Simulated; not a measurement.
# TiGa15As16 at 3 levels of theory: results, times and hardware

The system is a supercell of composition TiGa15As16. A run at the HSE06 level (32 atoms, 1×1×1 shifted k mesh) took 67 s, on one NVIDIA H100 GPU and 2 threads of an AMD EPYC 7R13 (Zen 3), building on an earlier run. Every run below took under ten minutes.

Cell: 32 atoms, edges of 9.812 Å, angles of 109.5°, 22.72 Å³ per atom. Single points with forces, run with an electronic-structure code. Settings: a 1×1×1 shifted k mesh; spin-polarised; total moment held. Each one ran with one NVIDIA H100 GPU and 2 threads of an AMD EPYC 7R13 (Zen 3).

| Method | Basis | Gap (eV) | Largest force (eV/Å) | Net moment (μB) | Wall time | Notes |
| --- | --- | --- | --- | --- | --- | --- |
| PBE | PAW (an earlier set), 550 eV | 0.15 | 0.035 | 1.00 | 3.0 s |  |
| r²SCAN | PAW (an earlier set), 500 eV | 0.54 | 0.226 | 1.00 | 6.4 s |  |
| HSE06 | PAW (an earlier set), 420 eV | – | 0.323 | – | 67 s | started from an earlier run; also populations, field gradients and analysis of states |

No ratio to PBE is drawn for r²SCAN or HSE06, since the runs differ in settings. At one k point in this cell, the results of HSE06 may be off.

Another structure of this composition, at the start: 32 atoms, edges of 9.814 Å, angles of 109.5°, 22.74 Å³ per atom. Relaxation of the atoms, computed with an electronic-structure code. Further output: populations and fields on a grid. Settings: plane waves to 500 eV with PAW; a 2×2×2 shifted k mesh; spin-polarised. r²SCAN took 6.7 min on 8 threads of an Intel Xeon Platinum 8488C (Sapphire Rapids). Result: gap 0.44 eV, net moment 1.00 μB.

The r²SCAN (relaxation) run was launched with `dft run input.yaml --threads 8 --pin off --max-ram 20480MiB --backend cpu --events-out ev --progress --plain --runs-dir out`.

Times are wall-clock times, each measured once on a host shared with other jobs, which makes it rough. Other jobs may have used the GPU too. The times of the program are those of a development build of December 2026. With spin, its times can include a search for a lower state. Gaps lie between the cell's highest filled and lowest empty level on the k mesh. The 1×1×1 mesh is coarse, and a denser one would cost more. Some runs may not have reached the lowest state. The results hold for the settings shown, and need not be converged.
